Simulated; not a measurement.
# What r²SCAN and MP2 cost for CO2S2

CO2S2 (SMILES O=C1SS1=O) has 5 atoms, and is taken here as neutral and with spin multiplicity 1. A run at the MP2/def2-TZVPP level (177 basis functions) finished in 12 s, on 1 thread of an Arm Neoverse N1. Every run below took under a minute.

Neighbour distances: S–S 2.36 Å, S–O 1.50 Å, C–S 1.72 to 1.96 Å, C–O 1.19 Å. Single points, run with an electronic-structure code. Hardware for each run: 1 thread of an Arm Neoverse N1.
- PBE0 (def2-TZVPD, 209 functions; also forces): 21 s; energy −984.51598 hartree, HOMO–LUMO gap 3.99 eV, dipole 2.41 D
- MP2 (def2-TZVPP, 177 functions; 13 frozen orbitals): 12 s; energy −983.64740 hartree, correlation energy −0.99590 hartree
- CCSD(T) (def2-SVP, 78 functions; 13 frozen orbitals): 9.3 s; energy −982.94673 hartree, correlation energy −0.83509 hartree

No ratio to PBE0/def2-TZVPD is drawn for MP2/def2-TZVPP or CCSD(T)/def2-SVP, since the runs differ in settings.

Another geometry was used too. Neighbour distances: S–S 2.19 Å, S–O 1.45 Å, C–S 1.70 to 1.86 Å, C–O 1.18 Å. Single point, run with an electronic-structure code. Settings: def2-SVP (78 functions); no search from other starts. r²SCAN-D4 took 3.6 s on 1 thread of an Arm Neoverse N1. Result: energy −984.33067 hartree.

The MP2/def2-TZVPP run was launched with `dft run input.yaml --threads 1 --pin off --max-ram 2610MiB --events-out events.jsonl --progress --plain --runs-dir runs`.

Times are wall-clock times, each measured once on a shared host, where other jobs can slow it. The program was a development build of December 2026, and later builds may differ in speed. Unless noted, its times include a search for a lower state from other starts. The results hold for the settings shown, and need not be converged.
